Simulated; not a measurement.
# The cost of calculations on C2H2F2O2

C2H2F2O2 (SMILES O=CF.O=CF) has 8 atoms, and is taken here as neutral and with spin multiplicity 1. A run at the RPA@PBE/aug-pcseg-1 level (156 basis functions) finished in 14 s, on 1 thread of an Intel Xeon at 2.7 GHz.

Neighbour distances: C–F 1.34 Å, C–O 1.17 Å, C–H 1.10 Å. No bond of normal length joins CHFO and CHFO, which come within 2.98 Å. Single points, run with an electronic-structure code. Settings: aug-pcseg-1 (156 functions). Each run used 1 thread of an Intel Xeon at 2.7 GHz.

| Method | Energy (hartree) | Correlation energy (hartree) | Wall time | Notes |
| --- | --- | --- | --- | --- |
| revPBE-D3(BJ)-ATM | −427.37263 | – | 5.4 s |  |
| HF | −425.40962 | – | 3.3 s |  |
| B3LYP-D4 | −427.49373 | – | 5.4 s |  |
| r²SCAN0-D3(BJ) | −427.20562 | – | 7.2 s |  |
| ωB97X-V | −427.34075 | – | 18 s |  |
| B2PLYP | −427.13939 | – | 13 s | 6 frozen orbitals |
| MP2 | −426.43338 | −1.02374 | 5.4 s | 6 frozen orbitals |
| RPA@PBE | −426.85668 | −1.51427 | 14 s | 6 frozen orbitals |

At the same numerical settings on the same kind of machine, B2PLYP took about 2.3 times as long as revPBE-D3(BJ)-ATM, MP2 about as long and RPA@PBE about 2.5 times.

The RPA@PBE run was launched with `dft run run.yaml --threads 1 --pin off --max-ram 2610MiB --events-out events.jsonl --progress --plain --runs-dir runs`.

Times are wall-clock times, each measured once on a host shared with other jobs, which makes it rough. The times of the program are those of a development build of December 2026. Unless noted, its times include a search for a lower state from other starts. The results hold for the settings shown, and need not be converged.
